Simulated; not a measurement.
How long does r²SCAN take for SrRh?

The system is a crystal of composition SrRh. A run at the r²SCAN level (2 atoms, 10×10×10 k mesh) needed 3.5 s, on 2 threads of an Arm Neoverse V2. Every run below took under a minute.

Cell: 2 atoms, space group Pm-3m, edges of 3.614 Å, angles of 90°, 23.59 Å³ per atom. Single points with forces and stress, computed with an electronic-structure code. Settings: no spin polarisation. Each one ran with 2 threads of an Arm Neoverse V2.

Method  Basis        k mesh    Gap (eV)  Pressure (GPa)  Wall time
PBE     PAW, 420 eV  6×6×6     none      0.0             0.62 s
r²SCAN  PAW, 500 eV  10×10×10  none      −1.5            3.5 s

No ratio is drawn from the two times, since the runs differ in settings.

Starting cell: 2 atoms, space group Pm-3m, edges of 3.426 Å, angles of 90°, 20.11 Å³ per atom. Relaxation of cell and atoms, computed with an electronic-structure code. Settings: plane waves to 500 eV with PAW; a 6×6×6 k mesh; no spin polarisation. r²SCAN took 14 s on 1 thread of a virtual AMD Turin (Zen 5). Result: relaxed volume 23.04 Å³/atom, no gap.

The r²SCAN (single point) run was launched with:
    dft run input.yaml --threads 2 --pin off --max-ram 2662MiB --backend cpu --events-out ev --progress --plain --runs-dir out

Times are wall-clock times, each measured once on a shared host, where other jobs can slow it. The times of the program are those of a development build of December 2026. Results belong to these settings; their convergence is not shown here.
